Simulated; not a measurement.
# Timings for Zn2O2: PBE, PBE0 and more

Zn2O2 has 4 atoms, and is taken here as neutral and with spin multiplicity 1. A run at the PBE0-D4/def2-SVPD level (114 basis functions) finished in 6.5 s, on 4 threads of an Intel Xeon Platinum 8259CL (Cascade Lake). Every run below took under a minute.

Neighbour distances: Zn–O 1.72 to 1.78 Å. Single points, computed with an electronic-structure code. Each run used 4 threads of an Intel Xeon Platinum 8259CL (Cascade Lake).

| Method | Basis | Energy (hartree) | Wall time | Notes |
| --- | --- | --- | --- | --- |
| LDA | def2-TZVPPD | −3702.38305 | 10 s |  |
| PBE-D4 | def2-TZVPPD | −3708.54399 | 12 s |  |
| r²SCAN-D4 | def2-TZVPPD | −3709.10978 | 25 s |  |
| B3LYP-D4 | def2-TZVPPD | −3709.30229 | 16 s |  |
| PBE0-D4 | def2-SVPD (114 functions) | −3707.85963 | 6.5 s |  |
| ωB97M-V | def2-TZVPPD | −3708.92725 | 28 s |  |
| B2PLYP | def2-TZVPPD | −3708.58748 | 20 s | 20 frozen orbitals |

At the same numerical settings on the same kind of machine, r²SCAN-D4/def2-TZVPPD took about 2.1 times as long as PBE-D4/def2-TZVPPD, ωB97M-V/def2-TZVPPD about 2.4 times and B2PLYP/def2-TZVPPD about 1.7 times. No ratio to PBE-D4/def2-TZVPPD is drawn for PBE0-D4/def2-SVPD, since the runs differ in settings.

The PBE0-D4/def2-SVPD run was launched with `dft run input.yaml --threads 4 --pin off --max-ram 10240MiB --backend cpu --events-out ev --progress --plain --runs-dir out`.

Times are wall-clock times, each measured once on a shared host, where other jobs can slow it. The times of the program are those of a development build of December 2026. Unless noted, its times include a search for a lower state from other starts. Results belong to these settings; their convergence is not shown here.
